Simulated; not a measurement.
# Au3Sn at 3 levels of theory: results, times and hardware

The system is a crystal of composition Au3Sn. A relaxation of cell and atoms at the r²SCAN level (8 atoms, 6×6×8 k mesh) needed 3.8 min, on 1 thread of an Arm Neoverse V2. Every run below took under five minutes.

Starting cell: 8 atoms, space group P6_3/mmc, edges of 5.865, 5.865 and 5.143 Å, angles of 90°, 90° and 120°, 19.15 Å³ per atom. Relaxations of cell and atoms, run with an electronic-structure code. Settings: a 6×6×8 k mesh; no spin polarisation.
- PBE (plane waves to 420 eV with PAW): 3.1 min on 1 thread of an Arm Neoverse V1; relaxed volume 19.63 Å³/atom, no gap
- PBEsol (plane waves to 420 eV with PAW; also fields on a grid): 1.8 min on 2 threads of an Arm Neoverse V1; relaxed volume 18.52 Å³/atom, no gap
- r²SCAN (plane waves to 500 eV with PAW): 3.8 min on 1 thread of an Arm Neoverse V2; relaxed volume 19.06 Å³/atom, no gap

No ratio to PBE is drawn for r²SCAN, since the runs differ in hardware and settings.

The r²SCAN run was launched with `dft run input.yaml --threads 1 --pin off --max-ram 2560MiB --backend cpu --events-out ev --progress --plain --runs-dir out`.

Times are wall-clock times, each measured once on a shared host, where other jobs can slow it. The program was a development build of December 2026, and later builds may differ in speed. Results belong to these settings; their convergence is not shown here.
